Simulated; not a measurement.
# Sr8Hf8HO23: results and run times by method

The system is a supercell of composition Sr8Hf8HO23 with a charge of −1 per cell. A run at the HSE06 level (40 atoms, 1×1×1 shifted k mesh) finished in 15 s, on one NVIDIA GB300 GPU and 8 threads of an Arm Neoverse V2. Every run below took under a minute.

Cell: 40 atoms, edges of 8.211 Å, angles of 90°, 13.84 Å³ per atom. Single point with forces, populations and analysis of states, run with an electronic-structure code. Settings: plane waves to 420 eV with PAW; a 1×1×1 shifted k mesh; no spin polarisation; symmetry off. HSE06 took 15 s on one NVIDIA GB300 GPU and 8 threads of an Arm Neoverse V2. Result: gap 1.40 eV, largest force 0.356 eV/Å.

At one k point in this cell, the results of HSE06 may be off.

Starting cell: 40 atoms, edges of 8.211 Å, angles of 90°, 13.84 Å³ per atom. Its atoms' positions may differ from those above. Relaxation of the atoms, run with an electronic-structure code. Further output: populations. Settings: plane waves to 420 eV with PAW; a 1×1×1 shifted k mesh; no spin polarisation; symmetry off. PBEsol took 15 s on one NVIDIA GB300 GPU and 8 threads of an Arm Neoverse V2. Result: gap 0.62 eV.

The HSE06 run was launched with `dft run in.yaml --threads 8 --pin off --max-ram 118750MiB --runs-dir r --events-out ev --progress --plain --backend cuda --devices 0,`.

Each time is the wall time of a single run on a shared host, where other jobs can slow it. Other jobs may have used the GPU too. The times of the program are those of a development build of December 2026. Gaps lie between the cell's highest filled and lowest empty level on the k mesh. The 1×1×1 mesh is coarse, and a denser one would cost more. Results belong to these settings; their convergence is not shown here.
